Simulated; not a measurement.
# C10H10F4O2 at 2 levels of theory: results, times and hardware

C10H10F4O2 (SMILES COc1ccc(C(F)(F)C(F)(F)OC)cc1) has 26 atoms, and is taken here as neutral and with spin multiplicity 3, which need not be its ground state. A run at the PBE0-D4/def2-SVP level (274 basis functions) needed 27 s, on 4 threads of an Arm Neoverse V2.

Neighbour distances: C–F 1.37 to 1.38 Å, C–O 1.35 to 1.43 Å, C–C 1.39 to 1.56 Å, C–H 1.10 to 1.11 Å. Single points, run with an electronic-structure code. Settings: def2-SVP (274 functions); unrestricted; no search from other starts. Hardware for each run: 4 threads of an Arm Neoverse V2.

| Method | Energy (hartree) | Wall time | Notes |
| --- | --- | --- | --- |
| PBE-D4 | −935.06725 | 13 s | started from an earlier run |
| PBE0-D4 | −935.09509 | 27 s |  |

No cost ratio is given, since the runs differ in settings.

The PBE0-D4 run was launched with `dft run in.yaml --threads 4 --pin off --events-out ev --progress --plain --max-ram 6963MiB`.

Times are wall-clock times, each measured once on a host shared with other jobs, which makes it rough. The times of the program are those of a development build of December 2026. The results hold for the settings shown, and need not be converged.
